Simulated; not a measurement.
Timings for S8: BLYP, CCSD(T) and more

S8 (SMILES S1SSSSSSS1) has 8 atoms, and is taken here as neutral and with spin multiplicity 1. A run at the CCSD(T)/def2-TZVPP level (336 basis functions) needed 16 s, on one NVIDIA H100 GPU and 2 threads of an AMD EPYC 7R13 (Zen 3). Every run below took under a minute.

Neighbour distances: S–S 2.04 Å. Single points, computed with an electronic-structure code. Each one ran with one NVIDIA H100 GPU and 2 threads of an AMD EPYC 7R13 (Zen 3).

Method     Basis                       Energy (hartree)  Correlation energy (hartree)  HOMO–LUMO gap (eV)  Wall time  Notes
BLYP-D4    def2-TZVPP (336 functions)  −3185.77810       –                             3.54                9.5 s
revPBE-D4  def2-TZVPP (336 functions)  −3185.21721       –                             3.60                10 s
B97M-V     def2-TZVPP (336 functions)  −3184.90527       –                             4.14                12 s
r²SCAN-D4  def2-TZVPP (336 functions)  −3185.52662       –                             3.93                11 s       also forces
HSE06-D4   def2-TZVPP (336 functions)  −3184.58730       –                             4.79                11 s
LC-ωPBE    def2-TZVPP (336 functions)  −3184.75792       –                             10.30               8.5 s
PBE0-D4    def2-TZVPP (336 functions)  −3184.64397       –                             5.55                13 s
PBE-QIDH   def2-TZVPP (336 functions)  −3183.91723       –                             –                   11 s       40 frozen orbitals
MP2        def2-QZVPP (560 functions)  −3181.97426       −1.51596                      –                   12 s       40 frozen orbitals
RPA@PBE    def2-TZVPP (336 functions)  −3182.49486       −2.27312                      –                   10 s       40 frozen orbitals
CCSD(T)    def2-TZVPP (336 functions)  −3181.91650       −1.55126                      –                   16 s       40 frozen orbitals

No ratio to BLYP-D4/def2-TZVPP is drawn for the higher levels, because of different settings or a GPU on a shared host.

The CCSD(T)/def2-TZVPP run was launched with:
    dft run in.yaml --threads 2 --pin off --events-out ev --progress --plain --max-ram 32768MiB --backend cuda --devices 0, --max-vram 18GiB

Each time is the wall time of a single run on a shared host, where other jobs can slow it. Other jobs may have used the GPU too. The program was a development build of December 2026, and later builds may differ in speed. Unless noted, its times include a search for a lower state from other starts. The results hold for the settings shown, and need not be converged.
